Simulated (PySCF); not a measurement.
# Timings for C3H7FOSi: WP04 and B3LYP

C3H7FOSi (SMILES COC=C(F)[SiH3]) has 13 atoms, and is taken here as neutral and with spin multiplicity 1. A run at the B3LYP/def2-TZVP level (234 basis functions) took 11 s in PySCF, on 1 thread of an AMD EPYC 7B13 (Zen 3).

Neighbour distances include: Si–C 1.89 Å, C–F 1.36 Å, C–O 1.36 to 1.41 Å, C–C 1.33 Å. NMR calculation, computed with PySCF 2.14.0 (with in-house routines). Settings: pcSseg-1 (144 functions); density fitting. WP04 took 9.4 s on 1 thread of an AMD EPYC 7B13 (Zen 3). Result: mean C shielding 47.6 ppm, mean H shielding 27.86 ppm, HOMO–LUMO gap 5.65 eV.

The geometry is the same as above. Single point, computed with PySCF 2.14.0 (with in-house routines). Settings: def2-TZVP (234 functions); density fitting. B3LYP took 11 s on 1 thread of an AMD EPYC 7B13 (Zen 3). Result: energy −583.19117 hartree, HOMO–LUMO gap 6.00 eV, dipole 2.58 D.

Times are wall-clock times, each measured once on a host shared with other jobs, which makes it rough. Results belong to these settings; their convergence is not shown here.
